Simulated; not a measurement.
# C4H5Cl3 at 2 levels of theory: results, times and hardware

C4H5Cl3 (SMILES C=CCC(Cl)(Cl)Cl) has 12 atoms, and is taken here as neutral and with spin multiplicity 1. A run at the r²SCAN-D4/def2-SVP level (135 basis functions) took 1.7 s, on 4 threads of an Arm Neoverse V2.

Neighbour distances: C–Cl 1.78 Å, C–C 1.32 to 1.52 Å, C–H 1.08 to 1.09 Å. Single points, computed with an electronic-structure code. Each one ran with 4 threads of an Arm Neoverse V2.

| Method | Basis | Energy (hartree) | Wall time | Notes |
| --- | --- | --- | --- | --- |
| r²SCAN-D4 | def2-SVP (135 functions) | −1535.27425 | 1.7 s | no search from other starts |
| HF | STO-3G (52 functions) | −1516.21286 | 0.18 s |  |

No ratio is drawn from the two times, since the runs differ in settings.

The r²SCAN-D4/def2-SVP run was launched with `dft run input.yaml --threads 4 --pin off --max-ram 7830MiB --events-out events.jsonl --progress --plain --runs-dir runs`.

Times are wall-clock times, each measured once on a host shared with other jobs, which makes it rough. The program was a development build of December 2026, and later builds may differ in speed. Unless noted, its times include a search for a lower state from other starts. The results hold for the settings shown, and need not be converged.
